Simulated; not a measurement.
What PBE and CCSD(T) cost for NiP2H6Cl2

NiP2H6Cl2 has 11 atoms, and is taken here as neutral and with spin multiplicity 1. A run at the CCSD(T)/def2-SVP level (133 basis functions) took 26 s, on 4 threads of an Arm Neoverse V1, building on an earlier run.

Neighbour distances: Ni–Cl 2.20 Å, Ni–P 2.17 Å, P–H 1.41 to 1.43 Å. Single points, computed with an electronic-structure code. Settings: no search from other starts; started from an earlier run. Hardware for each run: 4 threads of an Arm Neoverse V1.

Method      Basis                      Energy (hartree)  Correlation energy (hartree)  HOMO–LUMO gap (eV)  Dipole (D)  Wall time  Notes
PBE-D4      def2-TZVP (229 functions)  −3114.30048       –                             1.79                7.55        3.9 s      also forces
B97M-V      def2-TZVP (229 functions)  −3114.46956       –                             2.32                –           17 s
r²SCAN-D4   def2-TZVP (229 functions)  −3115.09621       –                             2.15                8.00        8.5 s      also forces
HF          def2-TZVP (229 functions)  −3110.87489       –                             11.62               –           11 s
BHLYP-D4    def2-TZVP (229 functions)  −3115.11716       –                             7.36                –           7.0 s
PBE0-D4     def2-TZVP (229 functions)  −3114.40175       –                             4.62                –           6.5 s
r²SCANh-D4  def2-TZVP (229 functions)  −3115.05584       –                             3.27                –           10 s
PBE-QIDH    def2-TZVP (229 functions)  −3113.85184       –                             –                   –           10 s       25 frozen orbitals
MP2         def2-TZVP (229 functions)  −3112.24196       −1.36706                      –                   –           8.0 s      25 frozen orbitals
RPA@PBE     def2-TZVP (229 functions)  −3112.87176       −2.18983                      –                   –           8.0 s      25 frozen orbitals
CCSD(T)     def2-SVP (133 functions)   −3111.17326       −1.06051                      –                   –           26 s       25 frozen orbitals

No ratio to PBE-D4/def2-TZVP is drawn for the higher levels, because of different settings or a start from an earlier run.

The CCSD(T)/def2-SVP run was launched with:
    dft run in.yaml --threads 4 --pin off --events-out ev --progress --plain --max-ram 8704MiB

Each time is the wall time of a single run on a host shared with other jobs, which makes it rough. The program was a development build of December 2026, and later builds may differ in speed. Results belong to these settings; their convergence is not shown here.
